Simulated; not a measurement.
# How long does CCSD(T) take for C2H3NSi?

C2H3NSi has 7 atoms, and is taken here as neutral and with spin multiplicity 1. A run at the CCSD(T)/def2-TZVPP level (177 basis functions) finished in 26 s, on 2 threads of an Arm Neoverse V2.

Neighbour distances: Si–C 1.88 Å, C–N 1.16 Å, C–H 1.09 to 1.10 Å. Single points, computed with an electronic-structure code. Settings: def2-TZVPP (177 functions). Each one ran with 2 threads of an Arm Neoverse V2.

| Method | Energy (hartree) | Correlation energy (hartree) | HOMO–LUMO gap (eV) | Wall time | Notes |
| --- | --- | --- | --- | --- | --- |
| PBE-D4 | −421.95179 | – | – | 1.4 s |  |
| r²SCAN-D4 | −422.15388 | – | – | 2.8 s |  |
| B3LYP-D4 | −422.29647 | – | – | 1.9 s |  |
| PBE0-D4 | −421.98047 | – | 3.86 | 1.9 s |  |
| ωB97M-V | −422.19925 | – | – | 6.0 s |  |
| CCSD(T) | −421.54306 | −0.66554 | – | 26 s | 8 frozen orbitals |

With matching settings and hardware, r²SCAN-D4 took about 1.9 times as long as PBE-D4, ωB97M-V about 4.1 times and CCSD(T) about 18 times.

The CCSD(T) run was launched with `dft run in.yaml --threads 2 --pin off --events-out ev --progress --plain --max-ram 4352MiB`.

Times are wall-clock times, each measured once on a host shared with other jobs, which makes it rough. The program was a development build of December 2026, and later builds may differ in speed. Unless noted, its times include a search for a lower state from other starts. The results hold for the settings shown, and need not be converged.
